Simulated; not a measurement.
# CoTe3: results and run times by method

The system is a crystal of composition CoTe3. A relaxation of cell and atoms at the r²SCAN level (4 atoms, 10×10×10 k mesh) took 15 min, on 1 thread of an Intel Xeon at 2.5 GHz (Skylake/Cascade Lake).

Starting cell: 4 atoms, space group Pm-3m, edges of 4.736 Å, angles of 90°, 26.56 Å³ per atom. Relaxations of cell and atoms, run with an electronic-structure code. Further output: populations. Settings: a 10×10×10 k mesh; spin-polarised.
- PBE (plane waves to 420 eV with PAW): 2.4 min on 1 thread of an Intel Xeon Platinum 8488C (Sapphire Rapids); relaxed volume 24.84 Å³/atom, no gap, net moment 2.00 μB
- r²SCAN (plane waves to 500 eV with PAW): 15 min on 1 thread of an Intel Xeon at 2.5 GHz (Skylake/Cascade Lake); relaxed volume 25.96 Å³/atom, no gap, net moment 2.14 μB

No ratio is drawn from the two times, since the runs differ in hardware and settings.

The r²SCAN run was launched with `dft run input.yaml --threads 1 --pin off --max-ram 2560MiB --backend cpu --events-out ev --progress --plain --runs-dir out`.

Times are wall-clock times, each measured once on a shared host, where other jobs can slow it. The times of the program are those of a development build of December 2026. With spin, its times can include a search for a lower state. Some runs may not have reached the lowest state. Results belong to these settings; their convergence is not shown here.
